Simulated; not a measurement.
# What PBE and HSE06 cost for W32Se65

The system is a supercell of composition W32Se65 with a charge of +1 per cell. A run at the HSE06 level (97 atoms, 1×1×1 shifted k mesh) took 3.8 min, on one NVIDIA H100 GPU and 4 threads of an AMD EPYC 7R13 (Zen 3), building on an earlier run. Every run below took under five minutes.

Cell: 97 atoms, edges of 13.000, 13.000 and 12.826 Å, angles of 90°, 90° and 120°, 19.35 Å³ per atom. Single points with forces, computed with an electronic-structure code. Settings: spin-polarised; total moment held. Hardware for each run: one NVIDIA H100 GPU and 4 threads of an AMD EPYC 7R13 (Zen 3).

| Method | Basis | k mesh | Gap (eV) | Largest force (eV/Å) | Net moment (μB) | Wall time | Notes |
| --- | --- | --- | --- | --- | --- | --- | --- |
| PBE | PAW (an earlier set), 420 eV | 2×2×2 shifted | 0.22 | 0.095 | 1.00 | 83 s | started from an earlier run; also populations, field gradients and analysis of states |
| r²SCAN | PAW (an earlier set), 500 eV | 1×1×1 shifted | 0.38 | 0.451 | 1.00 | 14 s |  |
| HSE06 | PAW (an earlier set), 420 eV | 1×1×1 shifted | – | 0.658 | – | 3.8 min | started from an earlier run; also populations, field gradients and analysis of states |

No ratio to PBE is drawn for r²SCAN or HSE06, since the runs differ in settings. At one k point in this cell, the results of HSE06 may be off.

Times are wall-clock times, each measured once on a host shared with other jobs, which makes it rough. Other jobs may have used the GPU too. The program was a development build of December 2026, and later builds may differ in speed. With spin, its times can include a search for a lower state. Gaps lie between the cell's highest filled and lowest empty level on the k mesh. Results belong to these settings; their convergence is not shown here.
